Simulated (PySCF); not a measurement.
# The cost of calculations on C13H10F2N2

C13H10F2N2 (SMILES Fc1ccc(NN=Cc2ccccc2)c(F)c1) has 27 atoms, and is taken here as neutral and with spin multiplicity 1. An NMR calculation at the B3LYP/pcSseg-1 level (339 basis functions) needed 2.8 min in PySCF, on 1 thread of an Intel Xeon at 2.3 GHz. Every run below took under five minutes.

Neighbour distances include: C–F 1.35 to 1.36 Å, N–N 1.33 Å, C–N 1.28 to 1.37 Å, C–C 1.38 to 1.45 Å. NMR calculations, run with PySCF 2.14.0 (with in-house routines). Settings: pcSseg-1 (339 functions); density fitting. Hardware for each run: 1 thread of an Intel Xeon at 2.3 GHz.

| Method | Mean C shielding (ppm) | Mean H shielding (ppm) | HOMO–LUMO gap (eV) | Wall time |
| --- | --- | --- | --- | --- |
| PBE | 50.5 | 24.15 | 2.62 | 3.6 min |
| B3LYP | 46.8 | 24.30 | 3.95 | 2.8 min |
| PBE0 | 52.6 | 24.05 | 4.30 | 2.8 min |

At the same numerical settings on the same kind of machine, PBE0 took about 0.77 times as long as PBE. A ratio under one can come from fewer iterations or a quieter host.

Times are wall-clock times, each measured once on a shared host, where other jobs can slow it. The results hold for the settings shown, and need not be converged.
